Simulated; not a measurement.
How long does HSE06 take for MgSi10N16?

The system is a supercell of composition MgSi10N16 with a charge of −4 per cell. A run at the HSE06 level (27 atoms, 1×1×1 shifted k mesh) needed 7.5 s, on 8 threads of an Intel Xeon 6975P-C (Granite Rapids).

Cell: 27 atoms, edges of 7.663, 7.663 and 5.852 Å, angles of 90°, 90° and 120°, 11.02 Å³ per atom. Single points with forces, run with an electronic-structure code. Settings: a 1×1×1 shifted k mesh; no spin polarisation. Each run used 8 threads of an Intel Xeon 6975P-C (Granite Rapids).

Method  Basis                         Gap (eV)  Largest force (eV/Å)  Wall time
LDA     PAW (an earlier set), 420 eV  0.30      0.432                 1.1 s
PBEsol  PAW (an earlier set), 420 eV  0.31      0.116                 1.0 s
r²SCAN  PAW (an earlier set), 500 eV  0.35      0.391                 1.9 s
HSE06   PAW (an earlier set), 420 eV  1.03      0.718                 7.5 s

With matching settings and hardware, HSE06 took about 7.2 times as long as LDA. No ratio to LDA is drawn for r²SCAN, since the runs differ in settings. From LDA to HSE06 the gap goes from 0.30 to 1.03 eV. At one k point in this cell, the results of HSE06 may be off.

The HSE06 run was launched with:
    dft run input.yaml --threads 8 --pin off --max-ram 19783MiB --backend cpu --events-out ev --progress --plain --runs-dir out

Times are wall-clock times, each measured once on a host shared with other jobs, which makes it rough. The program was a development build of December 2026, and later builds may differ in speed. Gaps lie between the cell's highest filled and lowest empty level on the k mesh. The 1×1×1 mesh is coarse, and a denser one would cost more. Results belong to these settings; their convergence is not shown here.
